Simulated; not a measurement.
# The cost of calculations on C2H4AlN

C2H4AlN has 8 atoms, and is taken here as neutral and with spin multiplicity 1. A run at the r²SCAN-D4/def2-SVP level (80 basis functions) finished in 0.94 s, on 2 threads of an Arm Neoverse V2. Every run below took under ten seconds.

Neighbour distances: Al–N 1.82 Å, C–N 1.18 Å, C–H 1.08 to 1.09 Å. No bond of normal length joins CH4 and CAlN, which come within 2.82 Å. Single points, computed with an electronic-structure code. Each run used 2 threads of an Arm Neoverse V2.

| Method | Basis | Energy (hartree) | Wall time | Notes |
| --- | --- | --- | --- | --- |
| r²SCAN-D4 | def2-SVP (80 functions) | −375.47453 | 0.94 s | no search from other starts |
| HF | STO-3G (28 functions) | −369.85601 | 0.08 s |  |

No ratio is drawn from the two times, since the runs differ in settings.

The r²SCAN-D4/def2-SVP run was launched with `dft run input.yaml --threads 2 --pin off --max-ram 4350MiB --events-out events.jsonl --progress --plain --runs-dir runs`.

Times are wall-clock times, each measured once on a host shared with other jobs, which makes it rough. The program was a development build of December 2026, and later builds may differ in speed. Unless noted, its times include a search for a lower state from other starts. The results hold for the settings shown, and need not be converged.
